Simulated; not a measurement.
# C3H7: results and run times by method

C3H7 (SMILES [CH2]CC) has 10 atoms, and is taken here as neutral and with spin multiplicity 2. A run at the MP2/def2-QZVPP level (378 basis functions) finished in 39 s, on 4 threads of an AMD EPYC (Zen 3). Every run below took under five minutes.

Neighbour distances: C–C 1.48 to 1.52 Å, C–H 1.08 to 1.10 Å. Single points, run with an electronic-structure code. Settings: unrestricted. Each one ran with 4 threads of an AMD EPYC (Zen 3).

| Method | Basis | Energy (hartree) | Correlation energy (hartree) | Wall time | Notes |
| --- | --- | --- | --- | --- | --- |
| LDA | def2-TZVPP | −117.35671 | – | 4.4 s |  |
| PBE-D4 | def2-TZVPP | −118.34100 | – | 5.7 s |  |
| r²SCAN-D4 | def2-TZVPP | −118.43897 | – | 9.9 s |  |
| B3LYP-D4 | def2-TZVPP | −118.53069 | – | 8.5 s |  |
| PBE0-D4 | def2-SVP (77 functions) | −118.23689 | – | 3.6 s |  |
| ωB97M-V | def2-TZVPP | −118.43202 | – | 18 s |  |
| B2PLYP | def2-TZVPP | −118.39292 | – | 13 s | 3 frozen orbitals |
| MP2 | def2-QZVPP (378 functions) | −118.21933 | −0.53499 | 39 s | 3 frozen orbitals |
| CCSD(T) | def2-TZVPP | −118.24354 | −0.56494 | 3.2 min | 3 frozen orbitals |

No ratio to PBE-D4/def2-TZVPP is drawn for the higher levels, because of different settings or searches for a lower state.

The MP2/def2-QZVPP run was launched with `dft run input.yaml --threads 4 --pin off --max-ram 10240MiB --backend cpu --events-out ev --progress --plain --runs-dir out`.

Times are wall-clock times, each measured once on a host shared with other jobs, which makes it rough. The program was a development build of December 2026, and later builds may differ in speed. Unless noted, its times include a search for a lower state from other starts. The results hold for the settings shown, and need not be converged.
